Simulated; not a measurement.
# Mo4 at 3 levels of theory: results, times and hardware

Mo4 has 4 atoms, and is taken here as neutral and with spin multiplicity 1. A run at the PBE0-D4/def2-TZVPD level (160 basis functions) needed 5.5 s, on 4 threads of an Intel Xeon Platinum 8259CL (Cascade Lake), building on an earlier run. Every run below took under ten seconds.

Neighbour distances: Mo–Mo 2.11 to 2.95 Å. Single points, run with an electronic-structure code. Settings: def2-TZVPD (160 functions); no search from other starts; core potential; started from an earlier run. Each one ran with 4 threads of an Intel Xeon Platinum 8259CL (Cascade Lake).
- PBE-D4: 5.0 s; energy −272.84040 hartree
- r²SCAN-D4: 6.0 s; energy −272.79129 hartree, HOMO–LUMO gap 0.33 eV
- PBE0-D4: 5.5 s; energy −272.56874 hartree, HOMO–LUMO gap 1.87 eV

No ratio to PBE-D4 is drawn for r²SCAN-D4 or PBE0-D4, because of a start from an earlier run.

The PBE0-D4 run was launched with `dft run in.yaml --threads 4 --pin off --events-out ev --progress --plain --max-ram 3916MiB`.

Each time is the wall time of a single run on a host shared with other jobs, which makes it rough. The times of the program are those of a development build of December 2026. The results hold for the settings shown, and need not be converged.
